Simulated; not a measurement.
# C8H11BrS: results and run times by method

C8H11BrS (SMILES C[S+](C)c1ccccc1.[Br-]) has 21 atoms, and is taken here as neutral and with spin multiplicity 1. A run at the MP2/def2-SVP level (217 basis functions) needed 6.5 s, on 4 threads of an Arm Neoverse V2, building on an earlier run. Every run below took under a minute.

Neighbour distances: C–S 1.82 to 1.88 Å, C–C 1.40 to 1.41 Å, C–H 1.10 to 1.11 Å. No bond of normal length joins C8H11S and Br, which come within 2.59 Å. Single points, computed with an electronic-structure code. Settings: no search from other starts; started from an earlier run. Each run used 4 threads of an Arm Neoverse V2.

| Method | Basis | Energy (hartree) | Correlation energy (hartree) | HOMO–LUMO gap (eV) | Dipole (D) | Wall time | Notes |
| --- | --- | --- | --- | --- | --- | --- | --- |
| PBE-D4 | def2-TZVP (399 functions) | −3282.96500 | – | 2.19 | 9.82 | 10 s | also forces |
| B97M-V | def2-TZVP (399 functions) | −3283.36160 | – | 2.59 | – | 35 s |  |
| r²SCAN-D4 | def2-TZVP (399 functions) | −3283.69332 | – | 2.55 | – | 16 s |  |
| PBE0-D4 | def2-TZVP (399 functions) | −3283.11592 | – | 4.10 | – | 19 s |  |
| MP2 | def2-SVP (217 functions) | −3280.02471 | −1.45522 | – | – | 6.5 s | 22 frozen orbitals |

No ratio to PBE-D4/def2-TZVP is drawn for the higher levels, since the runs differ in settings.

The MP2/def2-SVP run was launched with `dft run in.yaml --threads 4 --pin off --events-out ev --progress --plain --max-ram 6963MiB`.

Times are wall-clock times, each measured once on a host shared with other jobs, which makes it rough. The program was a development build of December 2026, and later builds may differ in speed. The results hold for the settings shown, and need not be converged.
